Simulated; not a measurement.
# The cost of calculations on KLiCl2

The system is a crystal of composition KLiCl2. A run at the G₀W₀@PBE level (4 atoms, 4×4×2 k mesh) took 82 s, on 2 threads of an Arm Neoverse V1.

Cell: 4 atoms, space group P4/mmm, edges of 4.173, 4.173 and 5.890 Å, angles of 90°, 25.65 Å³ per atom. Single points, run with an electronic-structure code. Settings: no spin polarisation.

| Method | Basis | k mesh | Gap (eV) | Pressure (GPa) | Wall time | Hardware | Notes |
| --- | --- | --- | --- | --- | --- | --- | --- |
| PBE | PAW, 420 eV | 6×6×4 | 4.78 | 0.6 | 3.7 s | 2 threads, Arm Neoverse V1 | also forces, stress, bands on a path and fields on a grid |
| r²SCAN | PAW, 500 eV | 6×6×4 | 5.52 | 0.0 | 5.4 s | 2 threads, Arm Neoverse V1 | also forces, stress and bands on a path |
| HSE06 | PAW, 420 eV | 4×4×2 | 6.10 | 0.3 | 6.2 s | 4 threads, AMD EPYC 9R45 (Zen 5) | also forces and stress |
| PBE0 | PAW, 420 eV | 4×4×4 | 6.82 | 0.2 | 53 s | 2 threads, Arm Neoverse V1 | also forces, stress and bands on a path |
| G₀W₀@PBE | PAW, 420 eV | 4×4×2 | 7.33 | – | 82 s | 2 threads, Arm Neoverse V1 | 306 empty bands; screening to 120 eV; contour deformation |

No ratio to PBE is drawn for the higher levels, since the runs differ in hardware or settings. The 7.33 eV of G₀W₀@PBE is a quasiparticle gap; its starting point has 4.78 eV.

Starting cell: 4 atoms, space group P4/mmm, edges of 4.213, 4.213 and 5.943 Å, angles of 90°, 26.38 Å³ per atom. Relaxation of cell and atoms, run with an electronic-structure code. Settings: plane waves to 500 eV with PAW; a 6×6×4 k mesh; no spin polarisation. r²SCAN took 15 s on 2 threads of an Arm Neoverse V1. Result: relaxed volume 25.65 Å³/atom, gap 5.52 eV.

The G₀W₀@PBE run was launched with `dft run input.yaml --threads 2 --pin off --max-ram 2211MiB --backend cpu --events-out ev --progress --plain --runs-dir out`.

Times are wall-clock times, each measured once on a shared host, where other jobs can slow it. The times of the program are those of a development build of December 2026. Gaps are read on the k mesh, which can miss the band edges. The results hold for the settings shown, and need not be converged.
